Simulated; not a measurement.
What LDA and CCSD(T) cost for C2H3AuClN

C2H3AuClN has 8 atoms, and is taken here as neutral and with spin multiplicity 1. A run at the CCSD(T)/def2-TZVP level (188 basis functions) needed 81 s, on 4 threads of an Arm Neoverse V2, building on an earlier run. Every run below took under five minutes.

Neighbour distances include: Au–Cl 2.25 Å, Au–N 1.98 Å, C–N 1.15 Å, C–C 1.45 Å. Single points, run with an electronic-structure code. Settings: def2-TZVP (188 functions); no search from other starts; core potential; started from an earlier run. Hardware for each run: 4 threads of an Arm Neoverse V2.

Method     Energy (hartree)  Correlation energy (hartree)  HOMO–LUMO gap (eV)  Wall time  Notes
LDA        −725.98855        –                             3.88                0.90 s
revPBE-D4  −728.81291        –                             3.92                1.4 s
B97M-V     −728.68688        –                             4.42                6.0 s
r²SCAN-D4  −728.78253        –                             4.34                2.9 s
BHLYP-D4   −728.61323        –                             8.14                2.0 s
HSE06-D4   −728.50093        –                             5.26                2.0 s
PBE0-D4    −728.51654        –                             6.02                1.8 s
B2PLYP     −728.39324        –                             –                   3.3 s      8 frozen orbitals
RPA@PBE    −727.93911        −1.66674                      –                   3.4 s      8 frozen orbitals
CCSD(T)    −727.51854        −1.17472                      –                   81 s       8 frozen orbitals

No ratio to LDA is drawn for the higher levels, because of a start from an earlier run.

The CCSD(T) run was launched with:
    dft run in.yaml --threads 4 --pin off --events-out ev --progress --plain --max-ram 3916MiB

Times are wall-clock times, each measured once on a host shared with other jobs, which makes it rough. The program was a development build of December 2026, and later builds may differ in speed. The results hold for the settings shown, and need not be converged.
